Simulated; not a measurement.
# C4H3Cl at 4 levels of theory: results, times and hardware

C4H3Cl (SMILES C#CC=CCl) has 8 atoms, and is taken here as neutral and with spin multiplicity 1. A run at the CCSD(T)/def2-SVP level (89 basis functions) finished in 5.4 s, on 2 threads of an Intel Xeon Platinum 8259CL (Cascade Lake).

Neighbour distances: C–Cl 1.71 Å, C–C 1.21 to 1.42 Å, C–H 1.07 to 1.10 Å. Single points, run with an electronic-structure code. Each one ran with 2 threads of an Intel Xeon Platinum 8259CL (Cascade Lake).
- PBE0 (def2-TZVPD, 221 functions; also forces): 9.0 s; energy −614.06275 hartree, HOMO–LUMO gap 5.71 eV, dipole 0.87 D
- MP2 (def2-TZVPP, 208 functions; 9 frozen orbitals): 6.3 s; energy −613.50033 hartree, correlation energy −0.80602 hartree
- CCSD(T) (def2-SVP, 89 functions; 9 frozen orbitals): 5.4 s; energy −613.07308 hartree, correlation energy −0.71053 hartree

No ratio to PBE0/def2-TZVPD is drawn for MP2/def2-TZVPP or CCSD(T)/def2-SVP, since the runs differ in settings.

Another geometry was used too. Neighbour distances: C–Cl 1.72 Å, C–C 1.20 to 1.41 Å, C–H 1.05 to 1.08 Å. Single point, computed with an electronic-structure code. Settings: def2-SVP (89 functions); no search from other starts. r²SCAN-D4 took 2.3 s on 2 threads of an Arm Neoverse N1. Result: energy −613.94816 hartree, HOMO–LUMO gap 4.26 eV.

The CCSD(T)/def2-SVP run was launched with `dft run input.yaml --threads 2 --pin off --max-ram 4350MiB --events-out events.jsonl --progress --plain --runs-dir runs`.

Each time is the wall time of a single run on a shared host, where other jobs can slow it. The program was a development build of December 2026, and later builds may differ in speed. Unless noted, its times include a search for a lower state from other starts. The results hold for the settings shown, and need not be converged.
